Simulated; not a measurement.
# How long does r²SCAN take for Ta18N18?

The system is a slab of composition Ta18N18. A relaxation of the atoms at the r²SCAN level (36 atoms, 6×6×1 k mesh) finished in 18 min, on 4 threads of an Intel Xeon Platinum 8259CL (Cascade Lake).

Starting cell: 36 atoms, edges of 5.959, 5.959 and 25.664 Å, angles of 90°, 90° and 98.2°. Relaxation of the atoms, run with an electronic-structure code. Further output: fields on a grid. Settings: plane waves to 500 eV with PAW; a 6×6×1 k mesh; no spin polarisation. r²SCAN took 18 min on 4 threads of an Intel Xeon Platinum 8259CL (Cascade Lake). Result: no gap.

Another structure of this composition: 36 atoms, edges of 3.123, 9.368 and 32.826 Å, angles of 90°. Single point with forces, computed with an electronic-structure code. Settings: plane waves to 420 eV with PAW (an earlier set); a 12×4×1 k mesh; no spin polarisation. PBE took 7.1 s on one NVIDIA H100 GPU and 4 threads of an AMD EPYC 7R13 (Zen 3). Result: no gap, largest force 2.349 eV/Å.

The forces show that the atoms are well away from equilibrium.

The r²SCAN run was launched with `dft run input.yaml --threads 4 --pin off --max-ram 10240MiB --backend cpu --events-out ev --progress --plain --runs-dir out`.

Each time is the wall time of a single run on a shared host, where other jobs can slow it. Other jobs may have used the GPU too. The times of the program are those of a development build of December 2026. Results belong to these settings; their convergence is not shown here.
